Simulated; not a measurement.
# How long does PBE0 take for B3N3H12?

B3N3H12 has 18 atoms, and is taken here as neutral and with spin multiplicity 3, which need not be its ground state. A run at the PBE0-D4/def2-TZVP level (258 basis functions) took 27 s, on 4 threads of an Arm Neoverse V1.

Neighbour distances: B–N 1.59 Å, N–H 1.02 Å, B–H 1.22 to 1.23 Å. Single points, computed with an electronic-structure code. Settings: def2-TZVP (258 functions); unrestricted; no search from other starts. Each one ran with 4 threads of an Arm Neoverse V1.
- PBE-D4 (started from an earlier run): 8.0 s; energy −245.70379 hartree
- PBE0-D4: 27 s; energy −245.71924 hartree

No ratio is drawn from the two times, since the runs differ in settings.

The PBE0-D4 run was launched with `dft run in.yaml --threads 4 --pin off --events-out ev --progress --plain --max-ram 4787MiB`.

Each time is the wall time of a single run on a host shared with other jobs, which makes it rough. The program was a development build of December 2026, and later builds may differ in speed. The results hold for the settings shown, and need not be converged.
